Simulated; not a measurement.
# What HF and r²SCAN cost for C4H8B2FN

C4H8B2FN (SMILES BBN1CCC=C1F) has 16 atoms, and is taken here as neutral and with spin multiplicity 1. A run at the r²SCAN-D4/def2-SVP level (152 basis functions) finished in 2.1 s, on 4 threads of an Arm Neoverse V1. Every run below took under ten seconds.

Neighbour distances include: C–F 1.34 Å, C–N 1.39 to 1.47 Å, C–C 1.33 to 1.54 Å, B–N 1.40 Å. Single points, computed with an electronic-structure code. Each one ran with 4 threads of an Arm Neoverse V1.

| Method | Basis | Energy (hartree) | Wall time | Notes |
| --- | --- | --- | --- | --- |
| r²SCAN-D4 | def2-SVP (152 functions) | −361.02222 | 2.1 s | no search from other starts |
| HF | STO-3G (48 functions) | −354.81022 | 0.20 s |  |

No ratio is drawn from the two times, since the runs differ in settings.

The r²SCAN-D4/def2-SVP run was launched with `dft run input.yaml --threads 4 --pin off --max-ram 7830MiB --events-out events.jsonl --progress --plain --runs-dir runs`.

Each time is the wall time of a single run on a shared host, where other jobs can slow it. The times of the program are those of a development build of December 2026. Unless noted, its times include a search for a lower state from other starts. Results belong to these settings; their convergence is not shown here.
